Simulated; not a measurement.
What PBE and CCSD(T) cost for CoH6O3F3

CoH6O3F3 has 13 atoms, and is taken here as neutral and with spin multiplicity 1. A run at the CCSD(T)/def2-SVP level (145 basis functions) needed 61 s, on 4 threads of an Intel Xeon Platinum 8488C (Sapphire Rapids), building on an earlier run. Every run below took under five minutes.

Neighbour distances: Co–F 1.78 to 1.85 Å, Co–O 1.92 to 1.96 Å, O–H 0.97 to 0.99 Å. Single points, computed with an electronic-structure code. Settings: no search from other starts.

Method     Basis                      Energy (hartree)  Correlation energy (hartree)  HOMO–LUMO gap (eV)  Dipole (D)  Wall time  Hardware                                                Notes
PBE-D4     def2-TZVP (267 functions)  −1911.20780       –                             1.39                2.54        3.5 s      4 threads, Intel Xeon Platinum 8488C (Sapphire Rapids)  started from an earlier run; also forces
revPBE-D4  def2-TZVP (267 functions)  −1911.69262       –                             1.42                –           2.7 s      4 threads, Intel Xeon Platinum 8488C (Sapphire Rapids)  started from an earlier run
r²SCAN-D4  def2-TZVP (267 functions)  −1911.72150       –                             2.28                –           4.3 s      4 threads, Intel Xeon Platinum 8488C (Sapphire Rapids)  started from an earlier run
HF         STO-3G (54 functions)      −1885.37213       –                             18.16               –           0.35 s     4 threads, Arm Neoverse V1
B3LYP-D4   def2-TZVP (267 functions)  −1911.99657       –                             4.99                –           4.8 s      4 threads, Intel Xeon Platinum 8488C (Sapphire Rapids)  started from an earlier run
BHLYP-D4   def2-TZVP (267 functions)  −1911.64507       –                             10.17               –           6.0 s      4 threads, Intel Xeon Platinum 8488C (Sapphire Rapids)  started from an earlier run
LC-ωPBE    def2-TZVP (267 functions)  −1911.45419       –                             10.57               –           4.2 s      4 threads, Intel Xeon Platinum 8488C (Sapphire Rapids)  started from an earlier run
MP2        def2-TZVP (267 functions)  −1910.11758       −2.07366                      –                   –           13 s       4 threads, Intel Xeon Platinum 8488C (Sapphire Rapids)  11 frozen orbitals; started from an earlier run
RPA@PBE    def2-TZVP (267 functions)  −1911.00942       −3.19865                      –                   –           9.0 s      4 threads, Intel Xeon Platinum 8488C (Sapphire Rapids)  11 frozen orbitals; started from an earlier run
CCSD(T)    def2-SVP (145 functions)   −1908.82845       −1.62939                      –                   –           61 s       4 threads, Intel Xeon Platinum 8488C (Sapphire Rapids)  11 frozen orbitals; started from an earlier run

No ratio to PBE-D4/def2-TZVP is drawn for the higher levels, since the runs differ in settings.

The CCSD(T)/def2-SVP run was launched with:
    dft run in.yaml --threads 4 --pin off --events-out ev --progress --plain --max-ram 8704MiB

Each time is the wall time of a single run on a shared host, where other jobs can slow it. The times of the program are those of a development build of December 2026. The results hold for the settings shown, and need not be converged.
